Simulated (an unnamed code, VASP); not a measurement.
The cost of calculations on Zn8Ga8N8O8

The system is an interface cell of composition Zn8Ga8N8O8. A run at the HSE06 level (32 atoms, 3×4×1 k mesh) needed 3.2 min in the unnamed code, on 7 threads of an Arm Neoverse V2.

Cell: 32 atoms, edges of 5.262, 3.230 and 22.066 Å, angles of 90°. Single point with forces, populations and analysis of states, run with the unnamed code. Settings: plane waves to 420 eV with PAW; a 3×4×1 k mesh; no spin polarisation. HSE06 took 3.2 min on 7 threads of an Arm Neoverse V2. Result: gap 2.16 eV, largest force 0.162 eV/Å.

The cell is the same as above. Single point with forces, stress and fields on a grid, run with VASP 6.6.1. Settings: plane waves to 520 eV with PAW (Ga_d, N, O, Zn); a 4×6×1 k mesh; no spin polarisation; PBEsol. Result: gap 0.89 eV, largest force 0.054 eV/Å.

Each time is the wall time of a single run on a shared host, where other jobs can slow it. The unnamed code was a development build of December 2026, and later builds may differ in speed. Gaps lie between the cell's highest filled and lowest empty level on the k mesh. Results belong to these settings; their convergence is not shown here.
